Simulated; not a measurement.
# What B3LYP and MP2 cost for HfCl3F

HfCl3F has 5 atoms, and is taken here with a charge of +1 and with spin multiplicity 2. A run at the MP2/def2-TZVPD level (221 basis functions) needed 76 s, on 4 threads of an Intel Xeon Platinum 8488C (Sapphire Rapids). Every run below took under five minutes.

Neighbour distances: Hf–Cl 2.21 to 2.50 Å, Hf–F 1.74 Å. The geometry need not be a minimum. Single point with forces, run with an electronic-structure code. Settings: x2c-TZVPPall (254 functions); unrestricted. B3LYP-D3(BJ)-ATM took 76 s on 4 threads of an Intel Xeon Platinum 8488C (Sapphire Rapids). Result: energy −16565.48468 hartree.

Another geometry was used too. Neighbour distances: Hf–Cl 2.24 to 2.39 Å, Hf–F 1.92 Å. The geometry need not be a minimum. Single point, computed with an electronic-structure code. Settings: def2-TZVPD (221 functions); unrestricted; core potential. MP2 (no frozen orbitals) took 76 s on 4 threads of an Intel Xeon Platinum 8488C (Sapphire Rapids). Result: energy −1526.81640 hartree, correlation energy −1.37881 hartree.

The MP2/def2-TZVPD run was launched with `dft run in.yaml --threads 4 --pin off --events-out ev --progress --plain --max-ram 10444MiB`.

Each time is the wall time of a single run on a shared host, where other jobs can slow it. The times of the program are those of a development build of December 2026. Unless noted, its times include a search for a lower state from other starts. Results belong to these settings; their convergence is not shown here.
